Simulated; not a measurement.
# Timings for SiHSeCl3: LDA, CCSD(T) and more

SiHSeCl3 (SMILES Cl[Si](Cl)(Cl)[SeH]) has 6 atoms, and is taken here as neutral and with spin multiplicity 1. A run at the CCSD(T)/def2-TZVPP level (230 basis functions) needed 83 s, on 4 threads of an Intel Xeon at 2.8 GHz. Every run below took under five minutes.

Neighbour distances: Si–Se 2.25 Å, Si–Cl 2.03 Å, Se–H 1.47 Å. Single points, computed with an electronic-structure code. Each one ran with 4 threads of an Intel Xeon at 2.8 GHz.

| Method | Basis | Energy (hartree) | Correlation energy (hartree) | HOMO–LUMO gap (eV) | Dipole (D) | Wall time | Notes |
| --- | --- | --- | --- | --- | --- | --- | --- |
| LDA | def2-TZVPP (230 functions) | −4063.46428 | – | 4.63 | – | 1.0 s |  |
| BLYP-D4 | def2-TZVPP (230 functions) | −4072.53130 | – | 4.64 | – | 1.7 s |  |
| B97M-V | def2-TZVPP (230 functions) | −4071.62540 | – | 5.41 | – | 6.0 s |  |
| r²SCAN-D4 | def2-TZVPP (230 functions) | −4072.37144 | – | 5.29 | 1.01 | 3.8 s | also forces |
| CAM-B3LYP-D4 | def2-TZVPP (230 functions) | −4072.66860 | – | 9.19 | – | 3.8 s |  |
| HSE06-D4 | def2-TZVPP (230 functions) | −4071.61872 | – | 6.05 | – | 3.6 s |  |
| PBE0-D4 | def2-TZVPP (230 functions) | −4071.64533 | – | 6.82 | – | 3.3 s |  |
| B2PLYP | def2-TZVPP (230 functions) | −4071.60407 | – | – | – | 4.3 s | 29 frozen orbitals |
| MP2 | def2-QZVPP (399 functions) | −4069.52026 | −1.32643 | – | – | 15 s | 29 frozen orbitals |
| RPA@PBE | def2-TZVPP (230 functions) | −4069.54881 | −1.51893 | – | – | 3.4 s | 29 frozen orbitals |
| CCSD(T) | def2-TZVPP (230 functions) | −4069.14682 | −1.04734 | – | – | 83 s | 29 frozen orbitals |

With matching settings and hardware, B2PLYP/def2-TZVPP took about 4.3 times as long as LDA/def2-TZVPP, RPA@PBE/def2-TZVPP about 3.4 times and CCSD(T)/def2-TZVPP about 83 times. No ratio to LDA/def2-TZVPP is drawn for r²SCAN-D4/def2-TZVPP or MP2/def2-QZVPP, since the runs differ in settings.

The CCSD(T)/def2-TZVPP run was launched with `dft run in.yaml --threads 4 --pin off --events-out ev --progress --plain --max-ram 10444MiB`.

Each time is the wall time of a single run on a shared host, where other jobs can slow it. The program was a development build of December 2026, and later builds may differ in speed. Unless noted, its times include a search for a lower state from other starts. Results belong to these settings; their convergence is not shown here.
